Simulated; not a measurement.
# Al15N17 at 3 levels of theory: results, times and hardware

The system is a supercell of composition Al15N17 with a charge of −1 per cell. A run at the HSE06 level (32 atoms, 1×1×1 shifted k mesh) took 58 s, on one NVIDIA H100 GPU and 2 threads of an AMD EPYC 7R13 (Zen 3), building on an earlier run. Every run below took under a minute.

Cell: 32 atoms, edges of 6.260, 6.260 and 10.035 Å, angles of 90°, 90° and 120°, 10.64 Å³ per atom. Single points with forces, computed with an electronic-structure code. Settings: a 1×1×1 shifted k mesh; spin-polarised; total moment held. Each one ran with one NVIDIA H100 GPU and 2 threads of an AMD EPYC 7R13 (Zen 3).

| Method | Basis | Gap (eV) | Largest force (eV/Å) | Net moment (μB) | Wall time | Notes |
| --- | --- | --- | --- | --- | --- | --- |
| PBE | PAW (an earlier set), 550 eV | 0.82 | 0.038 | 1.00 | 24 s |  |
| r²SCAN | PAW (an earlier set), 500 eV | 1.16 | 0.470 | 1.00 | 24 s |  |
| HSE06 | PAW (an earlier set), 420 eV | 2.23 | 1.297 | 1.00 | 58 s | started from an earlier run; also populations, field gradients and analysis of states |

No ratio to PBE is drawn for r²SCAN or HSE06, since the runs differ in settings. At one k point in this cell, the results of HSE06 may be off.

Times are wall-clock times, each measured once on a shared host, where other jobs can slow it. Other jobs may have used the GPU too. The program was a development build of December 2026, and later builds may differ in speed. With spin, its times can include a search for a lower state. Gaps lie between the cell's highest filled and lowest empty level on the k mesh. The 1×1×1 mesh is coarse, and a denser one would cost more. Results belong to these settings; their convergence is not shown here.
